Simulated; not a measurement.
# TaHO: results and run times by method

TaHO has 3 atoms, and is taken here as neutral and with spin multiplicity 1. A run at the CCSDT(Q)/def2-TZVPP level (101 basis functions) finished in 7.5 s, on one NVIDIA H100 GPU and 2 threads of an AMD EPYC 7R13 (Zen 3). Every run below took under five minutes.

Neighbour distances: Ta–O 1.80 Å, O–H 0.95 Å. Single points, computed with an electronic-structure code. Settings: core potential.

| Method | Basis | Energy (hartree) | Correlation energy (hartree) | Dipole (D) | Wall time | Hardware | Notes |
| --- | --- | --- | --- | --- | --- | --- | --- |
| PBE | def2-TZVPP (101 functions) | −132.72612 | – | – | 23 s | 1 thread, AMD EPYC 7R13 (Zen 3) | unrestricted |
| revPBE | def2-TZVPP (101 functions) | −132.81494 | – | – | 31 s | 1 thread, AMD EPYC 7R13 (Zen 3) | unrestricted |
| r²SCAN | def2-TZVPP (101 functions) | −132.76971 | – | 1.40 | 2.0 min | 1 thread, AMD EPYC 7R13 (Zen 3) | unrestricted; also forces |
| HF | def2-TZVPP (101 functions) | −131.81756 | – | – | 9.5 s | 1 thread, AMD EPYC 7R13 (Zen 3) | unrestricted |
| B3LYP | def2-TZVPP (101 functions) | −132.80284 | – | – | 15 s | 1 thread, AMD EPYC 7R13 (Zen 3) | unrestricted |
| PBE0 | def2-TZVPP (101 functions) | −132.68179 | – | 1.32 | 20 s | 1 thread, AMD EPYC 7R13 (Zen 3) | unrestricted; also forces |
| ωB97M-V | def2-TZVPP (101 functions) | −132.66565 | – | 1.43 | 58 s | 1 thread, AMD EPYC 7R13 (Zen 3) | unrestricted; also forces |
| B2PLYP | def2-TZVPP (101 functions) | −132.54752 | – | – | 65 s | 1 thread, AMD EPYC 7R13 (Zen 3) | 5 frozen orbitals; unrestricted |
| MP2 | def2-SVP (51 functions) | −132.09456 | −0.39344 | – | 9.0 s | 1 thread, Arm Neoverse V1 | no frozen orbitals; unrestricted; also forces |
| RPA@PBE | def2-TZVPP (101 functions) | −132.35700 | −0.58139 | – | 23 s | 1 thread, AMD EPYC 7R13 (Zen 3) | 5 frozen orbitals; unrestricted |
| CCSD(T) | def2-TZVPP (101 functions) | −132.17281 | −0.38852 | – | 19 s | 1 thread, AMD EPYC 7R13 (Zen 3) | 5 frozen orbitals; also forces |
| CCSD(T) | def2-QZVPP (168 functions) | −132.20235 | −0.41328 | – | 14 s | 1 × NVIDIA H100 + 2 threads, AMD EPYC 7R13 (Zen 3) | 5 frozen orbitals |
| CCSDT(Q) | def2-TZVPP (101 functions) | −132.17529 | −0.39100 | – | 7.5 s | 1 × NVIDIA H100 + 2 threads, AMD EPYC 7R13 (Zen 3) | 5 frozen orbitals |

No ratio to PBE/def2-TZVPP is drawn for the higher levels, because of different hardware or settings or searches for a lower state. ⟨S²⟩ of the unrestricted determinant reaches 1.49, against 0.00 for a pure spin state. CCSDT(Q)/def2-TZVPP lies 2.48 millihartree below CCSD(T)/def2-TZVPP.

The CCSDT(Q)/def2-TZVPP run was launched with `dft run in.yaml --threads 2 --pin off --events-out ev --progress --plain --max-ram 15360MiB --backend cuda --devices 0, --max-vram 18GiB`.

Each time is the wall time of a single run on a host shared with other jobs, which makes it rough. Other jobs may have used the GPU too. The times of the program are those of a development build of December 2026. Unless noted, its times include a search for a lower state from other starts. Results belong to these settings; their convergence is not shown here.
